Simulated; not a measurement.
# Timings for TaBr6: PBE, RPA@PBE and more

TaBr6 has 7 atoms, and is taken here with a charge of −1 and with spin multiplicity 1. A run at the RPA@PBE/def2-SVPD level (281 basis functions) needed 25 s, on 4 threads of an Arm Neoverse V2, building on an earlier run. Every run below took under a minute.

Neighbour distances: Ta–Br 2.55 Å. Single points, computed with an electronic-structure code. Settings: no search from other starts; core potential; started from an earlier run. Hardware for each run: 4 threads of an Arm Neoverse V2.

| Method | Basis | Energy (hartree) | Correlation energy (hartree) | HOMO–LUMO gap (eV) | Wall time | Notes |
| --- | --- | --- | --- | --- | --- | --- |
| PBE-D4 | def2-SVPD (281 functions) | −15498.29504 | – | 2.30 | 7.5 s |  |
| r²SCAN-D4 | def2-SVP (224 functions) | −15500.53972 | – | 2.66 | 12 s |  |
| HF | def2-SVP (224 functions) | −15489.40009 | – | 9.93 | 8.5 s |  |
| PBE0-D4 | def2-SVPD (281 functions) | −15498.77191 | – | 4.02 | 20 s |  |
| MP2 | def2-SVPD (281 functions) | −15491.19525 | −1.77510 | – | 24 s | 54 frozen orbitals |
| RPA@PBE | def2-SVPD (281 functions) | −15491.78568 | −2.48415 | – | 25 s | 54 frozen orbitals |

No ratio to PBE-D4/def2-SVPD is drawn for the higher levels, because of different settings or a start from an earlier run.

The RPA@PBE/def2-SVPD run was launched with `dft run in.yaml --threads 4 --pin off --events-out ev --progress --plain --max-ram 4787MiB`.

Times are wall-clock times, each measured once on a host shared with other jobs, which makes it rough. The times of the program are those of a development build of December 2026. Results belong to these settings; their convergence is not shown here.
